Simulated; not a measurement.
# Timings for CMo: PBE, CCSDT(Q) and more

CMo has 2 atoms, and is taken here with a charge of +1 and with spin multiplicity 2. A run at the CCSDT(Q)/def2-TZVPP level (87 basis functions) took 39 s, on one NVIDIA H100 GPU and 2 threads of an AMD EPYC 7R13 (Zen 3). Every run below took under a minute.

Neighbour distances: Mo–C 1.65 Å. Single points, run with an electronic-structure code. Settings: core potential.

| Method | Basis | Energy (hartree) | Correlation energy (hartree) | Wall time | Hardware | Notes |
| --- | --- | --- | --- | --- | --- | --- |
| PBE | def2-TZVPP (87 functions) | −105.83223 | – | 28 s | 1 thread, AMD EPYC 7R13 (Zen 3) | unrestricted |
| revPBE | def2-TZVPP (87 functions) | −105.91305 | – | 26 s | 1 thread, AMD EPYC 7R13 (Zen 3) | unrestricted |
| r²SCAN | def2-TZVPP (87 functions) | −105.85947 | – | 42 s | 1 thread, AMD EPYC 7R13 (Zen 3) | unrestricted |
| HF | def2-TZVPP (87 functions) | −105.01701 | – | 8.5 s | 1 thread, AMD EPYC 7R13 (Zen 3) | unrestricted |
| B3LYP | def2-TZVPP (87 functions) | −105.87623 | – | 5.5 s | 1 thread, AMD EPYC 7R13 (Zen 3) | unrestricted |
| PBE0 | def2-TZVPP (87 functions) | −105.79193 | – | 6.0 s | 1 thread, AMD EPYC 7R13 (Zen 3) | unrestricted |
| ωB97M-V | def2-TZVPP (87 functions) | −105.75379 | – | 20 s | 1 thread, AMD EPYC 7R13 (Zen 3) | unrestricted |
| B2PLYP | def2-TZVPP (87 functions) | −105.66283 | – | 9.0 s | 1 thread, AMD EPYC 7R13 (Zen 3) | 5 frozen orbitals; unrestricted |
| MP2 | def2-mTZVP (52 functions) | −105.38359 | −0.40574 | 0.90 s | 1 thread, Intel Xeon Platinum 8488C (Sapphire Rapids) | 1 frozen orbital; restricted open-shell; no search from other starts; scalar-relativistic |
| RPA@PBE | def2-TZVPP (87 functions) | −105.45713 | −0.48987 | 25 s | 1 thread, AMD EPYC 7R13 (Zen 3) | 5 frozen orbitals; unrestricted |
| CCSD(T) | def2-TZVPP (87 functions) | −105.32756 | −0.34694 | 31 s | 1 thread, AMD EPYC 7R13 (Zen 3) | 5 frozen orbitals; restricted open-shell |
| CCSDT(Q) | def2-TZVPP (87 functions) | −105.33100 | −0.35038 | 39 s | 1 × NVIDIA H100 + 2 threads, AMD EPYC 7R13 (Zen 3) | 5 frozen orbitals; restricted open-shell |

No ratio to PBE/def2-TZVPP is drawn for the higher levels, because of different hardware or settings or searches for a lower state. ⟨S²⟩ of the unrestricted determinant reaches 2.66, against 0.75 for a pure spin state. CCSDT(Q)/def2-TZVPP lies 3.44 millihartree below CCSD(T)/def2-TZVPP.

The CCSDT(Q)/def2-TZVPP run was launched with `dft run in.yaml --threads 2 --pin off --events-out ev --progress --plain --max-ram 24576MiB --backend cuda --devices 0, --max-vram 18GiB`.

Each time is the wall time of a single run on a host shared with other jobs, which makes it rough. Other jobs may have used the GPU too. The times of the program are those of a development build of December 2026. Unless noted, its times include a search for a lower state from other starts. Results belong to these settings; their convergence is not shown here.
